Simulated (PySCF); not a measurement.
BSi2N2H7: results and run times by method

BSi2N2H7 has 12 atoms, and is taken here as neutral and with spin multiplicity 1. An NMR calculation at the PBE0/pcSseg-2 level (292 basis functions) finished in 28 s in PySCF, on 1 thread of an Intel Xeon 6975P-C (Granite Rapids). Every run below took under a minute.

Neighbour distances include: Si–Si 2.56 Å, Si–N 1.75 to 1.78 Å, B–N 1.40 Å, Si–H 1.49 Å. NMR calculations, run with PySCF 2.14.0 (with in-house routines). Settings: pcSseg-2 (292 functions); density fitting. Each run used 1 thread of an Intel Xeon 6975P-C (Granite Rapids).

Method    Mean H shielding (ppm)  HOMO–LUMO gap (eV)  Wall time
B97-2     26.57                   6.78                28 s
PBE0      26.35                   7.00                28 s
mPW1PW91  26.44                   7.04                28 s

Times are wall-clock times, each measured once on a host shared with other jobs, which makes it rough. Results belong to these settings; their convergence is not shown here.
